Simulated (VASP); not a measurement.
The cost of calculations on SrBe2

The system is a crystal of composition SrBe2. A run at the r²SCAN level (6 atoms, 8×8×6 k mesh) needed 13 min in VASP, with 1 MPI rank on an AMD EPYC (Zen 5).

Cell: 6 atoms, space group P4_2/mnm, edges of 5.545, 5.545 and 5.919 Å, angles of 90°, 30.33 Å³ per atom. Single points with forces and stress, computed with VASP 6.6.1. Settings: an 8×8×6 k mesh; no spin polarisation.

Method  Basis                    Gap (eV)  Pressure (GPa)  Largest force (eV/Å)  Wall time  Hardware                      Notes
PBE     PAW (Be, Sr_sv), 520 eV  none      0.0             0.002                 5.0 min    1 MPI rank, Intel Xeon        also fields on a grid
r²SCAN  PAW (Be, Sr_sv), 660 eV  none      0.4             0.006                 13 min     1 MPI rank, AMD EPYC (Zen 5)

No ratio is drawn from the two times, since the runs differ in hardware and settings. The time of r²SCAN includes a first step with PBE, which took 3.3 min.

Each step of the r²SCAN run was launched with:
    mpirun -np 1 vasp_std > vasp.out

Times are wall-clock times, each measured once on a shared host, where other jobs can slow it. The results hold for the settings shown, and need not be converged.
